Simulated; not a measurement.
What LDA and CCSD(T) cost for C3H7N

C3H7N (SMILES CC=NC) has 11 atoms, and is taken here as neutral and with spin multiplicity 1. A run at the CCSD(T)/def2-TZVPP level (222 basis functions) finished in 2.0 min, on 2 threads of an Arm Neoverse V1. Every run below took under five minutes.

Neighbour distances: C–N 1.26 to 1.44 Å, C–C 1.49 Å, C–H 1.09 to 1.10 Å. Single points, run with an electronic-structure code. Each run used 2 threads of an Arm Neoverse V1.

Method        Basis                         Energy (hartree)  Correlation energy (hartree)  HOMO–LUMO gap (eV)  Dipole (D)  Wall time  Notes
LDA           def2-TZVPP (222 functions)    −171.75326        –                             4.59                –           1.6 s
BLYP-D4       def2-TZVPP (222 functions)    −173.26251        –                             4.76                –           2.7 s
B97M-V        def2-TZVPP (222 functions)    −173.32219        –                             5.56                –           12 s
r²SCAN-D4     def2-TZVPP (222 functions)    −173.22214        –                             5.25                1.40        6.0 s      also forces
CAM-B3LYP-D4  def2-TZVPP (222 functions)    −173.23983        –                             9.97                –           3.6 s
HSE06-D4      def2-TZVPP (222 functions)    −173.11045        –                             6.53                –           3.3 s
PBE0-D4       def2-TZVPP (222 functions)    −173.12109        –                             7.33                –           3.0 s
PBE-QIDH      def2-TZVPP (222 functions)    −173.08944        –                             –                   –           6.5 s      4 frozen orbitals
MP2           x2c-TZVPPall (222 functions)  −172.96309        −0.71613                      –                   –           9.5 s      4 frozen orbitals; also forces
RPA@PBE       def2-TZVPP (222 functions)    −173.32080        −1.18689                      –                   –           6.5 s      4 frozen orbitals
CCSD(T)       def2-TZVPP (222 functions)    −172.95863        −0.78450                      –                   –           2.0 min    4 frozen orbitals

With matching settings and hardware, PBE-QIDH/def2-TZVPP took about 4.1 times as long as LDA/def2-TZVPP, RPA@PBE/def2-TZVPP about 4.1 times and CCSD(T)/def2-TZVPP about 77 times. No ratio to LDA/def2-TZVPP is drawn for r²SCAN-D4/def2-TZVPP or MP2/x2c-TZVPPall, since the runs differ in settings.

The CCSD(T)/def2-TZVPP run was launched with:
    dft run in.yaml --threads 2 --pin off --events-out ev --progress --plain --max-ram 4352MiB

Each time is the wall time of a single run on a shared host, where other jobs can slow it. The program was a development build of December 2026, and later builds may differ in speed. Unless noted, its times include a search for a lower state from other starts. Results belong to these settings; their convergence is not shown here.
